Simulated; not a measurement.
What HF and r²SCAN cost for CH4AlLiSn

CH4AlLiSn has 8 atoms, and is taken here as neutral and with spin multiplicity 1. A run at the r²SCAN-D4/def2-SVP level (87 basis functions) needed 2.1 s, on 2 threads of an Arm Neoverse V2.

Neighbour distances include: Sn–C 2.04 Å, Al–C 1.96 Å, Li–Al 2.78 Å, Li–C 2.14 Å. Single points, run with an electronic-structure code. Each one ran with 2 threads of an Arm Neoverse V2.

Method     Basis                    Energy (hartree)  Wall time  Notes
r²SCAN-D4  def2-SVP (87 functions)  −504.56158        2.1 s      no search from other starts; core potential
HF         STO-3G (50 functions)    −6249.29793       0.34 s

No ratio is drawn from the two times, since the runs differ in settings.

The r²SCAN-D4/def2-SVP run was launched with:
    dft run input.yaml --threads 2 --pin off --max-ram 4350MiB --events-out events.jsonl --progress --plain --runs-dir runs

Times are wall-clock times, each measured once on a host shared with other jobs, which makes it rough. The times of the program are those of a development build of December 2026. Unless noted, its times include a search for a lower state from other starts. Results belong to these settings; their convergence is not shown here.
